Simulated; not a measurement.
# Timings for CH3AlFLiO: r²SCAN, CCSD(T) and more

CH3AlFLiO (SMILES [Li][O][Al]([CH3])[F]) has 8 atoms, and is taken here as neutral and with spin multiplicity 1. A run at the CCSD(T)/def2-TZVP level (162 basis functions) needed 33 s, on 2 threads of an Arm Neoverse V2. Every run below took under a minute.

Neighbour distances include: Al–F 1.68 Å, Al–O 1.68 Å, Al–C 1.96 Å, Li–O 1.64 Å. Single points, computed with an electronic-structure code. Hardware for each run: 2 threads of an Arm Neoverse V2.

| Method | Basis | Energy (hartree) | Correlation energy (hartree) | HOMO–LUMO gap (eV) | Dipole (D) | Wall time | Notes |
| --- | --- | --- | --- | --- | --- | --- | --- |
| PBE0 | def2-TZVPD (204 functions) | −464.85995 | – | 5.75 | 6.99 | 4.8 s | also forces |
| CCSD(T) | def2-TZVP (162 functions) | −464.39771 | −0.82611 | – | – | 33 s | 8 frozen orbitals |

No ratio is drawn from the two times, since the runs differ in settings.

Another geometry was used too. Neighbour distances include: Al–F 1.68 Å, Al–O 1.64 Å, Al–C 2.00 Å, Li–O 1.58 Å. Single point, run with an electronic-structure code. Settings: def2-SVP (84 functions); no search from other starts. r²SCAN-D4 took 1.4 s on 2 threads of an Arm Neoverse V2. Result: energy −464.72723 hartree.

The CCSD(T)/def2-TZVP run was launched with `dft run input.yaml --threads 2 --pin off --max-ram 4350MiB --events-out events.jsonl --progress --plain --runs-dir runs`.

Times are wall-clock times, each measured once on a host shared with other jobs, which makes it rough. The times of the program are those of a development build of December 2026. Unless noted, its times include a search for a lower state from other starts. Results belong to these settings; their convergence is not shown here.
